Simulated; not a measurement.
# How long does CCSD(T) take for Be10?

Be10 has 10 atoms, and is taken here as neutral and with spin multiplicity 1. A run at the CCSD(T)/def2-TZVPP level (190 basis functions) needed 3.8 min, on 4 threads of an Arm Neoverse N1, building on an earlier run. Every run below took under five minutes.

Neighbour distances: Be–Be 2.04 to 2.29 Å. Single points, run with an electronic-structure code. Settings: no search from other starts; started from an earlier run. Each one ran with 4 threads of an Arm Neoverse N1.
- PBE (def2-TZVP, 190 functions; also forces): 4.1 s; energy −147.06298 hartree, HOMO–LUMO gap 0.95 eV, dipole 0.34 D
- B97M-V (def2-TZVP, 190 functions): 17 s; energy −147.61487 hartree, HOMO–LUMO gap 0.99 eV
- r²SCAN (def2-TZVP, 190 functions): 8.5 s; energy −147.26712 hartree, HOMO–LUMO gap 1.09 eV
- PBE0 (def2-TZVP, 190 functions): 6.0 s; energy −147.09917 hartree, HOMO–LUMO gap 2.14 eV
- r²SCAN0 (def2-TZVP, 190 functions): 9.0 s; energy −147.24773 hartree, HOMO–LUMO gap 2.25 eV
- CCSD(T) (def2-TZVPP, 190 functions; no frozen orbitals): 3.8 min; energy −147.03042 hartree, correlation energy −0.92712 hartree

No ratio to PBE/def2-TZVP is drawn for the higher levels, since the runs differ in settings.

The CCSD(T)/def2-TZVPP run was launched with `dft run in.yaml --threads 4 --pin off --events-out ev --progress --plain --max-ram 3916MiB`.

Each time is the wall time of a single run on a shared host, where other jobs can slow it. The program was a development build of December 2026, and later builds may differ in speed. Results belong to these settings; their convergence is not shown here.
